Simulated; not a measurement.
What PBE and HSE06 cost for RhCuO2

The system is a crystal of composition RhCuO2. A run at the HSE06 level (4 atoms, 6×6×6 k mesh) took 55 s, on one NVIDIA H100 GPU and 2 threads of an AMD EPYC 7R13 (Zen 3). Every run below took under five minutes.

Cell: 4 atoms, space group R-3m, edges of 5.947 Å, angles of 30.1°, 11.70 Å³ per atom. Single points with forces and stress, run with an electronic-structure code. Settings: a 6×6×6 k mesh; no spin polarisation.

Method   Basis        Gap (eV)  Pressure (GPa)  Largest force (eV/Å)  Wall time  Hardware                                            Notes
PBE      PAW, 420 eV  0.77      5.0             0.085                 0.76 s     4 threads, Intel Xeon 6975P-C (Granite Rapids)      also fields on a grid
r²SCAN   PAW, 500 eV  1.07      0.0             0.000                 5.2 s      4 threads, Arm Neoverse N1                          also fields on a grid
HSE06    PAW, 420 eV  2.32      −1.3            0.518                 55 s       1 × NVIDIA H100 + 2 threads, AMD EPYC 7R13 (Zen 3)  also bands on a path and fields on a grid
r²SCAN0  PAW, 500 eV  3.28      −3.8            0.432                 2.2 min    1 × NVIDIA H100 + 2 threads, AMD EPYC 7R13 (Zen 3)  also bands on a path
r²SCANh  PAW, 500 eV  1.92      −1.6            0.179                 80 s       1 × NVIDIA H100 + 2 threads, AMD EPYC 7R13 (Zen 3)  also bands on a path

No ratio to PBE is drawn for the higher levels, since the runs differ in hardware and settings. From PBE to HSE06 the gap goes from 0.77 to 2.32 eV.

The starting cell is the same as above. Relaxation of cell and atoms, run with an electronic-structure code. Settings: plane waves to 420 eV with PAW; a 6×6×6 k mesh; no spin polarisation. HSE06 took 4.2 min on 2 threads of an Arm Neoverse V2. Result: relaxed volume 11.65 Å³/atom, gap 2.38 eV.

Starting cell: 4 atoms, space group R-3m, edges of 5.991 Å, angles of 29.7°, 11.71 Å³ per atom. Relaxations of cell and atoms, run with an electronic-structure code. Settings: no spin polarisation.

Method  Basis                         k mesh  Relaxed volume (Å³/atom)  Gap (eV)  Wall time  Hardware
PBE     PAW (an earlier set), 420 eV  8×8×8   12.05                     0.79      17 s       2 threads, Intel Xeon Platinum 8488C (Sapphire Rapids)
r²SCAN  PAW, 500 eV                   9×9×9   11.70                     1.03      56 s       1 thread, AMD EPYC 7R43 (Zen 3)

No cost ratio is given, since the runs differ in hardware and settings.

The r²SCAN (relaxation) run was launched with:
    dft run input.yaml --threads 1 --pin off --max-ram 2560MiB --backend cpu --events-out ev --progress --plain --runs-dir out

Times are wall-clock times, each measured once on a host shared with other jobs, which makes it rough. Other jobs may have used the GPU too. The program was a development build of December 2026, and later builds may differ in speed. Gaps are read on the k mesh, which can miss the band edges. Results belong to these settings; their convergence is not shown here.
